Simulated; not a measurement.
Ni2H3 at 9 levels of theory: results, times and hardware

Ni2H3 has 5 atoms, and is taken here with a charge of +1 and with spin multiplicity 1. A run at the RPA@PBE/def2-TZVP level (108 basis functions) took 1.6 s, on 4 threads of an Arm Neoverse V2, building on an earlier run. Every run below took under a minute.

Neighbour distances: Ni–Ni 2.30 Å, Ni–H 1.55 Å. Single points, computed with an electronic-structure code. Settings: def2-TZVP (108 functions); no search from other starts; started from an earlier run. Each one ran with 4 threads of an Arm Neoverse V2.

Method        Energy (hartree)  Correlation energy (hartree)  HOMO–LUMO gap (eV)  Wall time  Notes
PBE-D4        −3017.71298       –                             2.20                0.75 s
r²SCAN-D4     −3018.13426       –                             2.49                1.9 s
HF            −3014.87477       –                             10.91               1.4 s
CAM-B3LYP-D4  −3018.29312       –                             6.71                1.3 s
LC-ωPBE       −3017.72920       –                             9.14                1.1 s
r²SCAN0-D4    −3017.96192       –                             4.44                2.4 s
PBE-QIDH      −3017.25025       –                             –                   14 s       10 frozen orbitals; also forces
MP2           −3016.22781       −1.35305                      –                   6.0 s      10 frozen orbitals
RPA@PBE       −3016.64895       −1.94479                      –                   1.6 s      10 frozen orbitals

No ratio to PBE-D4 is drawn for the higher levels, because of different settings or a start from an earlier run.

The RPA@PBE run was launched with:
    dft run in.yaml --threads 4 --pin off --events-out ev --progress --plain --max-ram 3916MiB

Each time is the wall time of a single run on a host shared with other jobs, which makes it rough. The times of the program are those of a development build of December 2026. Results belong to these settings; their convergence is not shown here.
